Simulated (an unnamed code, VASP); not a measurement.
# Rb3AsF6 at 2 levels of theory: results, times and hardware

The system is a crystal of composition Rb3AsF6. A relaxation of cell and atoms at the r²SCAN+rVV10 level (10 atoms, 6×6×6 k mesh) took 84 s in the unnamed code, on 4 threads of an Intel Xeon Platinum 8259CL (Cascade Lake).

Starting cell: 10 atoms, space group I4/mmm, edges of 6.704 Å, angles of 120.3°, 120.3° and 89.5°, 21.20 Å³ per atom. Relaxation of cell and atoms, computed with the unnamed code. Settings: plane waves to 500 eV with PAW; a 6×6×6 k mesh; no spin polarisation. r²SCAN+rVV10 took 84 s on 4 threads of an Intel Xeon Platinum 8259CL (Cascade Lake). Result: relaxed volume 20.48 Å³/atom, gap 3.47 eV.

The cell is the same as at the start above. Single point with forces, stress and fields on a grid, run with VASP 6.6.1. Settings: plane waves to 600 eV with PAW (As, F, Rb_sv); a 4×4×4 k mesh; no spin polarisation; PBEsol. Result: gap 3.25 eV, pressure −0.1 GPa, largest force 0.018 eV/Å.

The r²SCAN+rVV10 run was launched with `dft run input.yaml --threads 4 --pin off --max-ram 4608MiB --backend cpu --events-out ev --progress --plain --runs-dir out`.

Times are wall-clock times, each measured once on a host shared with other jobs, which makes it rough. The times of the unnamed code are those of a development build of December 2026. Gaps are read on the k mesh, which can miss the band edges. Results belong to these settings; their convergence is not shown here.
